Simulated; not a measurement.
Sn4Cl4: results and run times by method

Sn4Cl4 has 8 atoms, and is taken here as neutral and with spin multiplicity 1. A run at the RPA@PBE/def2-SVP level (176 basis functions) took 15 s, on 4 threads of an Intel Xeon at 2.5 GHz, building on an earlier run.

Neighbour distances: Sn–Sn 2.99 to 3.38 Å, Sn–Cl 2.40 to 2.83 Å. Single points, computed with an electronic-structure code. Settings: no search from other starts; core potential; started from an earlier run. Each one ran with 4 threads of an Intel Xeon at 2.5 GHz.

Method     Basis                      Energy (hartree)  Correlation energy (hartree)  HOMO–LUMO gap (eV)  Wall time  Notes
PBE-D4     def2-SVP (176 functions)   −2696.99056       –                             1.49                6.0 s
r²SCAN-D4  def2-TZVP (348 functions)  −2698.58364       –                             1.82                26 s
PBE0-D4    def2-SVP (176 functions)   −2697.15463       –                             2.92                12 s
B2PLYP     def2-TZVP (348 functions)  −2697.01599       –                             –                   54 s       36 frozen orbitals
MP2        def2-SVP (176 functions)   −2691.97303       −0.90832                      –                   13 s       36 frozen orbitals
RPA@PBE    def2-SVP (176 functions)   −2692.45428       −1.49408                      –                   15 s       36 frozen orbitals

No ratio to PBE-D4/def2-SVP is drawn for the higher levels, because of different settings or a start from an earlier run.

The RPA@PBE/def2-SVP run was launched with:
    dft run in.yaml --threads 4 --pin off --events-out ev --progress --plain --max-ram 4787MiB

Each time is the wall time of a single run on a shared host, where other jobs can slow it. The program was a development build of December 2026, and later builds may differ in speed. The results hold for the settings shown, and need not be converged.
